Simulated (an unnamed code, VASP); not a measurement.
# What r²SCAN cost for Ba2HfS4

The system is a crystal of composition Ba2HfS4. A relaxation of cell and atoms at the r²SCAN+rVV10 level (7 atoms, 4×4×6 k mesh) took 1.9 min in the unnamed code, on 2 threads of an AMD EPYC 7R13 (Zen 3).

Starting cell: 7 atoms, space group Cmmm, edges of 7.565, 7.565 and 3.957 Å, angles of 90°, 90° and 104.6°, 31.31 Å³ per atom. Relaxation of cell and atoms, computed with the unnamed code. Settings: plane waves to 500 eV with PAW; a 4×4×6 k mesh; no spin polarisation. r²SCAN+rVV10 took 1.9 min on 2 threads of an AMD EPYC 7R13 (Zen 3). Result: relaxed volume 32.09 Å³/atom, gap 2.00 eV.

Starting cell: 7 atoms, space group Cmmm, edges of 7.107, 7.107 and 4.076 Å, angles of 90°, 90° and 109.6°, 27.71 Å³ per atom. Relaxation of cell and atoms, computed with VASP 6.6.1. Settings: plane waves to 500 eV with PAW (Ba_sv, Hf_pv, S); a 4×4×6 k mesh; no spin polarisation; PBEsol. Result: relaxed volume 31.68 Å³/atom, gap 1.50 eV.

The r²SCAN+rVV10 run was launched with `dft run input.yaml --threads 2 --pin off --max-ram 29491MiB --backend cpu --events-out ev --progress --plain --runs-dir out`.

Each time is the wall time of a single run on a host shared with other jobs, which makes it rough. The times of the unnamed code are those of a development build of December 2026. Gaps are read on the k mesh, which can miss the band edges. Results belong to these settings; their convergence is not shown here.
